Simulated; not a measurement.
How long does CCSD(T) take for Al2S3?

Al2S3 has 5 atoms, and is taken here with a charge of +1 and with spin multiplicity 2. A run at the CCSD(T)/def2-TZVPP level (210 basis functions) took 11 min, on 4 threads of an Arm Neoverse V1, building on an earlier run.

Neighbour distances: Al–S 2.02 to 2.19 Å. Single points, computed with an electronic-structure code. Settings: unrestricted; no search from other starts. Each one ran with 4 threads of an Arm Neoverse V1.

Method     Basis                       Energy (hartree)  Correlation energy (hartree)  Wall time  Notes
PBE-D4     def2-TZVP (185 functions)   −1678.53907       –                             13 s       started from an earlier run
r²SCAN-D4  def2-TZVP (185 functions)   −1679.17223       –                             69 s       started from an earlier run
PBE0-D4    def2-TZVP (185 functions)   −1678.65618       –                             19 s
CCSD(T)    def2-TZVPP (210 functions)  −1676.98906       −0.67350                      11 min     25 frozen orbitals; started from an earlier run

No ratio to PBE-D4/def2-TZVP is drawn for r²SCAN-D4/def2-TZVP, PBE0-D4/def2-TZVP or CCSD(T)/def2-TZVPP, because of different settings or a start from an earlier run.

The CCSD(T)/def2-TZVPP run was launched with:
    dft run in.yaml --threads 4 --pin off --events-out ev --progress --plain --max-ram 4787MiB

Times are wall-clock times, each measured once on a shared host, where other jobs can slow it. The program was a development build of December 2026, and later builds may differ in speed. The results hold for the settings shown, and need not be converged.
